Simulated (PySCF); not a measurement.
# Timings for C6H13PSe: PBE0 and B3LYP

C6H13PSe (SMILES C=CP(C)(=[Se])C(C)C) has 21 atoms, and is taken here as neutral and with spin multiplicity 1. An NMR calculation at the B3LYP/pcSseg-1 level (232 basis functions) took 50 s in PySCF, on 1 thread of an Arm Neoverse V1. Every run below took under a minute.

Neighbour distances: P–Se 2.11 Å, C–P 1.82 to 1.86 Å, C–C 1.33 to 1.52 Å, C–H 1.09 to 1.10 Å. NMR calculations, run with PySCF 2.14.0 (with in-house routines). Settings: pcSseg-1 (232 functions); density fitting. Hardware for each run: 1 thread of an Arm Neoverse V1.
- B3LYP: 50 s; mean C shielding 115.5 ppm, mean H shielding 28.80 ppm, HOMO–LUMO gap 4.59 eV
- PBE0 (continuum solvent, chloroform; also field gradients): 55 s; mean C shielding 121.6 ppm, mean H shielding 28.57 ppm, HOMO–LUMO gap 5.50 eV

No cost ratio is given, since the runs differ in settings.

Times are wall-clock times, each measured once on a host shared with other jobs, which makes it rough. Results belong to these settings; their convergence is not shown here.
